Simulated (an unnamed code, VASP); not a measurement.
# PBEsol and r²SCAN for GeBi2O4

The system is a crystal of composition GeBi2O4. A relaxation of cell and atoms at the r²SCAN+rVV10 level (7 atoms, 4×6×4 k mesh) finished in 45 s in the unnamed code, on 4 threads of an Arm Neoverse V1.

Starting cell: 7 atoms, space group P2/m, edges of 6.002, 3.599 and 5.528 Å, angles of 90°, 107.8° and 90°, 16.24 Å³ per atom. Relaxation of cell and atoms, computed with the unnamed code. Settings: plane waves to 500 eV with PAW; a 4×6×4 k mesh; no spin polarisation. r²SCAN+rVV10 took 45 s on 4 threads of an Arm Neoverse V1. Result: relaxed volume 16.26 Å³/atom, gap 0.03 eV.

The cell is the same as at the start above. Single point with forces, stress and fields on a grid, run with VASP 6.6.1. Settings: plane waves to 520 eV with PAW (Bi_d, Ge_d, O); a 4×6×4 k mesh; no spin polarisation; PBEsol. Result: gap 0.21 eV, pressure 0.1 GPa, largest force 0.016 eV/Å.

The r²SCAN+rVV10 run was launched with `dft run input.yaml --threads 4 --pin off --max-ram 4608MiB --backend cpu --events-out ev --progress --plain --runs-dir out`.

Each time is the wall time of a single run on a host shared with other jobs, which makes it rough. The unnamed code was a development build of December 2026, and later builds may differ in speed. Gaps are read on the k mesh, which can miss the band edges. The results hold for the settings shown, and need not be converged.
